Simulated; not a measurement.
# The cost of calculations on CH3AlFSi

CH3AlFSi (SMILES F[SiH]=[C-][AlH2]) has 7 atoms, and is taken here with a charge of −1 and with spin multiplicity 1. A run at the CCSD(T)/def2-TZVPPD level (224 basis functions) needed 73 s, on 2 threads of an Arm Neoverse V2.

Neighbour distances include: Si–F 1.64 Å, Si–C 1.65 Å, Al–C 1.82 Å, Si–H 1.49 Å. Single points, computed with an electronic-structure code. Settings: def2-TZVPPD (224 functions). Hardware for each run: 2 threads of an Arm Neoverse V2.
- PBE-D4: 2.5 s; energy −671.34025 hartree
- r²SCAN-D4: 5.5 s; energy −671.65225 hartree
- B3LYP-D4: 3.6 s; energy −671.82839 hartree
- PBE0-D4: 3.3 s; energy −671.38642 hartree, HOMO–LUMO gap 4.35 eV
- ωB97M-V: 11 s; energy −671.68647 hartree
- CCSD(T) (12 frozen orbitals): 73 s; energy −670.65157 hartree, correlation energy −0.68532 hartree

At the same numerical settings on the same kind of machine, r²SCAN-D4 took about 2.2 times as long as PBE-D4, ωB97M-V about 4.5 times and CCSD(T) about 29 times.

The CCSD(T) run was launched with `dft run in.yaml --threads 2 --pin off --events-out ev --progress --plain --max-ram 4352MiB`.

Times are wall-clock times, each measured once on a host shared with other jobs, which makes it rough. The times of the program are those of a development build of December 2026. Unless noted, its times include a search for a lower state from other starts. The results hold for the settings shown, and need not be converged.
